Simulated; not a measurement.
# Timings for LiAu4Se4O12Cl4: PBE and r²SCAN

The system is a periodic cell of composition LiAu4Se4O12Cl4. A run at the r²SCAN level (25 atoms, 7×4×3 k mesh) needed 26 min, on 2 threads of an Intel Xeon at 2.5 GHz (Skylake/Cascade Lake).

Cell: 25 atoms, space group P1, edges of 4.531, 10.213 and 11.128 Å, angles of 86.2°, 87.9° and 86.2°, 20.50 Å³ per atom. Single points with forces, stress, populations and field gradients, computed with an electronic-structure code. Settings: no spin polarisation. Hardware for each run: 2 threads of an Intel Xeon at 2.5 GHz (Skylake/Cascade Lake).
- PBE (plane waves to 420 eV with PAW; 7×3×3 mesh): 12 min; no gap, pressure −0.9 GPa, largest force 0.365 eV/Å
- r²SCAN (plane waves to 500 eV with PAW; 7×4×3 mesh): 26 min; no gap, pressure −4.0 GPa, largest force 1.102 eV/Å

No ratio is drawn from the two times, since the runs differ in settings.

The r²SCAN run was launched with `dft run input.yaml --threads 2 --pin off --max-ram 5120MiB --backend cpu --events-out ev --progress --plain --runs-dir out`.

Each time is the wall time of a single run on a host shared with other jobs, which makes it rough. The program was a development build of December 2026, and later builds may differ in speed. Results belong to these settings; their convergence is not shown here.
